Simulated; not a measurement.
# The cost of calculations on AlSi23HO48

The system is a supercell of composition AlSi23HO48 with a charge of −1 per cell. A run at the HSE06 level (73 atoms, 1×1×1 k mesh) needed 2.6 min, on 8 threads of an Arm Neoverse V1, building on an earlier run.

Cell: 73 atoms, edges of 10.042, 10.042 and 11.019 Å, angles of 90°, 90° and 120°, 13.18 Å³ per atom. Single points with forces, run with an electronic-structure code. Settings: spin-polarised; total moment held. Hardware for each run: 8 threads of an Arm Neoverse V1.
- PBE (plane waves to 420 eV with PAW (an earlier set); 2×2×2 shifted mesh; started from an earlier run; also populations, field gradients and analysis of states): 1.7 min; gap 3.29 eV, largest force 0.030 eV/Å, net moment 1.00 μB
- r²SCAN (plane waves to 500 eV with PAW (an earlier set); 1×1×1 mesh): 26 s; gap 3.90 eV, largest force 0.336 eV/Å, net moment 1.00 μB
- HSE06 (plane waves to 420 eV with PAW (an earlier set); 1×1×1 mesh; started from an earlier run; also populations, field gradients and analysis of states): 2.6 min; gap 5.03 eV, largest force 0.443 eV/Å, net moment 1.00 μB

No ratio to PBE is drawn for r²SCAN or HSE06, since the runs differ in settings.

The HSE06 run was launched with `dft run input.yaml --threads 8 --pin off --max-ram 19783MiB --backend cpu --events-out ev --progress --plain --runs-dir out`.

Each time is the wall time of a single run on a host shared with other jobs, which makes it rough. The times of the program are those of a development build of December 2026. With spin, its times can include a search for a lower state. Gaps lie between the cell's highest filled and lowest empty level on the k mesh. The 1×1×1 mesh is coarse, and a denser one would cost more. The results hold for the settings shown, and need not be converged.
